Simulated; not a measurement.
# Timings for C3H7FGeO: PBE, CCSD(T) and more

C3H7FGeO (SMILES CC(C)[O][Ge][F]) has 13 atoms, and is taken here as neutral and with spin multiplicity 1. A run at the CCSD(T)/def2-TZVPP level (301 basis functions) needed 7.5 s, on one NVIDIA H100 GPU and 2 threads of an AMD EPYC 7R13 (Zen 3). Every run below took under ten seconds.

Neighbour distances include: Ge–F 1.77 Å, Ge–O 1.76 Å, C–O 1.43 Å, C–C 1.52 Å. Single points, computed with an electronic-structure code. Hardware for each run: one NVIDIA H100 GPU and 2 threads of an AMD EPYC 7R13 (Zen 3).

| Method | Basis | Energy (hartree) | Correlation energy (hartree) | HOMO–LUMO gap (eV) | Dipole (D) | Wall time | Notes |
| --- | --- | --- | --- | --- | --- | --- | --- |
| PBE-D4 | def2-TZVPP (301 functions) | −2370.15445 | – | 4.03 | 1.00 | 3.4 s | also forces |
| r²SCAN-D4 | def2-TZVPP (301 functions) | −2370.63759 | – | 4.38 | 1.04 | 4.0 s | also forces |
| PBE0-D4 | def2-TZVPP (301 functions) | −2370.21887 | – | 6.10 | – | 3.3 s |  |
| ωB97M-V | def2-TZVPP (301 functions) | −2370.57411 | – | 10.33 | 0.94 | 6.0 s | also forces |
| ωB97X-V | def2-TZVPP (301 functions) | −2370.51376 | – | 10.51 | – | 6.5 s |  |
| B2PLYP | def2-TZVPP (301 functions) | −2370.21796 | – | – | – | 4.1 s | 14 frozen orbitals |
| MP2 | def2-QZVPP (584 functions) | −2369.17724 | −1.58454 | – | – | 6.0 s | 14 frozen orbitals |
| CCSD(T) | def2-TZVPP (301 functions) | −2368.85913 | −1.32261 | – | – | 7.5 s | 14 frozen orbitals |

No ratio to PBE-D4/def2-TZVPP is drawn for the higher levels, because of different settings or a GPU on a shared host.

Another geometry was used too. Neighbour distances include: Ge–F 1.75 Å, Ge–O 1.77 Å, C–O 1.42 Å, C–C 1.51 Å. Single points, computed with an electronic-structure code. Settings: def2-TZVPP (301 functions). Each one ran with 8 threads of an Arm Neoverse V1.

| Method | Energy (hartree) | Correlation energy (hartree) | HOMO–LUMO gap (eV) | Wall time | Notes |
| --- | --- | --- | --- | --- | --- |
| LDA | −2365.35194 | – | 3.76 | 1.9 s |  |
| RPA@PBE | −2369.40946 | −1.96180 | – | 6.5 s | 14 frozen orbitals |

At the same numerical settings on the same kind of machine, RPA@PBE took about 3.5 times as long as LDA.

The CCSD(T)/def2-TZVPP run was launched with `dft run in.yaml --threads 2 --pin off --events-out ev --progress --plain --max-ram 22528MiB --backend cuda --devices 0, --max-vram 18GiB`.

Each time is the wall time of a single run on a host shared with other jobs, which makes it rough. Other jobs may have used the GPU too. The times of the program are those of a development build of December 2026. Unless noted, its times include a search for a lower state from other starts. Results belong to these settings; their convergence is not shown here.
